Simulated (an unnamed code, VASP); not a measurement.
Cs2AgBiBr6 at 4 levels of theory: results, times and hardware

The system is a crystal of composition Cs2AgBiBr6. A run at the HSE06 level (10 atoms, 2×2×2 k mesh) took 44 s in the unnamed code, on 8 threads of an Intel Xeon 6975P-C (Granite Rapids).

Cell: 10 atoms, space group Fm-3m, edges of 8.023 Å, angles of 60°, 36.51 Å³ per atom. Single points with forces, stress and bands on a path, run with the unnamed code. Settings: no spin polarisation.

Method  Basis        k mesh  Gap (eV)  Pressure (GPa)  Largest force (eV/Å)  Wall time  Hardware                                            Notes
PBE     PAW, 420 eV  4×4×4   1.28      0.8             0.059                 4.2 s      8 threads, Intel Xeon 6975P-C (Granite Rapids)      also fields on a grid
r²SCAN  PAW, 500 eV  4×4×4   1.67      0.0             0.002                 4.1 s      8 threads, Intel Xeon 6975P-C (Granite Rapids)
HSE06   PAW, 420 eV  2×2×2   2.15      0.5             0.185                 44 s       8 threads, Intel Xeon 6975P-C (Granite Rapids)
PBE0    PAW, 420 eV  2×2×2   2.82      0.4             0.188                 45 s       8 threads, Intel Xeon 6975P-C (Granite Rapids)
PBE0    PAW, 420 eV  2×2×2   2.82      0.4             0.188                 65 s       1 × NVIDIA H100 + 2 threads, AMD EPYC 7R13 (Zen 3)

No ratio to PBE is drawn for the higher levels, since the runs differ in hardware or settings.

Starting cell: 10 atoms, space group Fm-3m, edges of 7.942 Å, angles of 60°, 35.43 Å³ per atom. Relaxations of cell and atoms, run with VASP 6.6.1. Settings: plane waves to 600 eV with PAW (Ag, Bi_d, Br, Cs_sv); a 4×4×4 k mesh; no spin polarisation. Each run used 2 MPI ranks on an Intel Xeon Platinum 8488C (Sapphire Rapids).

Method  Relaxed volume (Å³/atom)  Gap (eV)
PBE     37.76                     1.33
r²SCAN  36.49                     1.65

The cell relaxes to 36.49 Å³ per atom with r²SCAN, against 37.76 with PBE.

The HSE06 run was launched with:
    dft run input.yaml --threads 8 --pin off --max-ram 20275MiB --backend cpu --events-out ev --progress --plain --runs-dir out

Each time is the wall time of a single run on a shared host, where other jobs can slow it. Other jobs may have used the GPU too. The times of the unnamed code are those of a development build of December 2026. Gaps are read on the k mesh, which can miss the band edges. The results hold for the settings shown, and need not be converged.
